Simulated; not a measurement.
CH7ClN2Zr: results and run times by method

CH7ClN2Zr (SMILES [CH3][Zr]([NH2])([NH2])[Cl]) has 12 atoms, and is taken here as neutral and with spin multiplicity 1. A run at the CCSD(T)/def2-TZVPP level (289 basis functions) finished in 4.5 s, on one NVIDIA H100 GPU and 2 threads of an AMD EPYC 7R13 (Zen 3). Every run below took under ten seconds.

Neighbour distances include: Zr–Cl 2.38 Å, Zr–N 2.02 Å, Zr–C 2.22 Å, N–H 1.01 Å. Single points, computed with an electronic-structure code. Settings: core potential. Hardware for each run: one NVIDIA H100 GPU and 2 threads of an AMD EPYC 7R13 (Zen 3).

Method     Basis                       Energy (hartree)  Correlation energy (hartree)  HOMO–LUMO gap (eV)  Dipole (D)  Wall time  Notes
LDA        def2-TZVPP (289 functions)  −656.42725        –                             4.23                –           1.8 s
revPBE-D4  def2-TZVPP (289 functions)  −659.26053        –                             4.35                –           2.1 s
B97M-V     def2-TZVPP (289 functions)  −659.20482        –                             4.89                –           2.7 s
r²SCAN-D4  def2-TZVPP (289 functions)  −659.23971        –                             4.81                2.93        2.5 s      also forces
BHLYP-D4   def2-TZVPP (289 functions)  −659.15328        –                             8.81                –           2.1 s
HSE06-D4   def2-TZVPP (289 functions)  −658.97290        –                             5.77                –           2.1 s
PBE0-D4    def2-TZVPP (289 functions)  −658.99064        –                             6.56                –           2.3 s
B2PLYP     def2-TZVPP (289 functions)  −658.98681        –                             –                   –           2.4 s      8 frozen orbitals
MP2        def2-QZVPP (532 functions)  −658.41855        −1.27201                      –                   –           3.6 s      8 frozen orbitals
RPA@PBE    def2-TZVPP (289 functions)  −658.89312        −1.84255                      –                   –           3.4 s      8 frozen orbitals
CCSD(T)    def2-TZVPP (289 functions)  −658.37196        −1.24978                      –                   –           4.5 s      8 frozen orbitals

No ratio to LDA/def2-TZVPP is drawn for the higher levels, because of different settings or a GPU on a shared host.

The CCSD(T)/def2-TZVPP run was launched with:
    dft run in.yaml --threads 2 --pin off --events-out ev --progress --plain --max-ram 22528MiB --backend cuda --devices 0, --max-vram 18GiB

Each time is the wall time of a single run on a shared host, where other jobs can slow it. Other jobs may have used the GPU too. The times of the program are those of a development build of December 2026. Unless noted, its times include a search for a lower state from other starts. Results belong to these settings; their convergence is not shown here.
